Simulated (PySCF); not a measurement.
What PBE and B3LYP cost for C2H4F2OSi

C2H4F2OSi (SMILES O=C[SiH2]C(F)F) has 10 atoms, and is taken here as neutral and with spin multiplicity 1. An NMR calculation at the B3LYP/pcSseg-2 level (279 basis functions) needed 50 s in PySCF, on 1 thread of an Arm Neoverse V1. Every run below took under five minutes.

Neighbour distances include: Si–C 1.92 to 1.93 Å, C–F 1.36 Å, C–O 1.20 Å, Si–H 1.49 Å. NMR calculations, run with PySCF 2.14.0 (with in-house routines). Settings: pcSseg-2 (279 functions); density fitting. Each one ran with 1 thread of an Arm Neoverse V1.

Method   Mean C shielding (ppm)  Mean H shielding (ppm)  HOMO–LUMO gap (eV)  Wall time
KT2      3.6                     24.33                   3.01                63 s
PBE      −11.2                   24.17                   2.78                59 s
B3LYP    −8.6                    24.65                   4.94                50 s
LC-ωPBE  −3.4                    24.67                   10.55               78 s
PBE0     −2.9                    24.47                   5.40                67 s

With matching settings and hardware, PBE0 took about 1.1 times as long as PBE.

Each time is the wall time of a single run on a shared host, where other jobs can slow it. Results belong to these settings; their convergence is not shown here.
